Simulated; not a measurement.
# How long does CCSD(T) take for Mg2Si3?

Mg2Si3 has 5 atoms, and is taken here with a charge of +1 and with spin multiplicity 2. A run at the CCSD(T)/def2-TZVPP level (190 basis functions) needed 8.4 min, on 4 threads of an Arm Neoverse V2, building on an earlier run. Every run below took under ten minutes.

Neighbour distances: Si–Si 2.25 to 2.44 Å, Mg–Si 2.59 to 3.13 Å, Mg–Mg 2.95 Å. Single points, run with an electronic-structure code. Settings: unrestricted; no search from other starts; started from an earlier run. Hardware for each run: 4 threads of an Arm Neoverse V2.

| Method | Basis | Energy (hartree) | Correlation energy (hartree) | Wall time | Notes |
| --- | --- | --- | --- | --- | --- |
| LDA | def2-TZVP (175 functions) | −1263.05502 | – | 1.4 s |  |
| PBE-D4 | def2-TZVP (175 functions) | −1267.71638 | – | 3.3 s | also forces |
| r²SCAN-D4 | def2-TZVP (175 functions) | −1268.24533 | – | 8.5 s |  |
| HF | def2-TZVP (175 functions) | −1265.74309 | – | 8.0 s |  |
| PBE0-D4 | def2-TZVP (175 functions) | −1267.81302 | – | 4.6 s |  |
| r²SCANh-D4 | def2-TZVP (175 functions) | −1268.23242 | – | 10 s |  |
| MP2 | def2-TZVP (175 functions) | −1266.42286 | −0.67975 | 4.0 s | 17 frozen orbitals |
| CCSD(T) | def2-TZVPP (190 functions) | −1266.50700 | −0.76377 | 8.4 min | 17 frozen orbitals |

No ratio to PBE-D4/def2-TZVP is drawn for the higher levels, since the runs differ in settings. ⟨S²⟩ of the unrestricted determinant reaches 1.12, against 0.75 for a pure spin state. The T1 diagnostic reaches 0.046, so coupled cluster is less dependable here than usual.

The CCSD(T)/def2-TZVPP run was launched with `dft run in.yaml --threads 4 --pin off --events-out ev --progress --plain --max-ram 4787MiB`.

Each time is the wall time of a single run on a shared host, where other jobs can slow it. The program was a development build of December 2026, and later builds may differ in speed. Results belong to these settings; their convergence is not shown here.
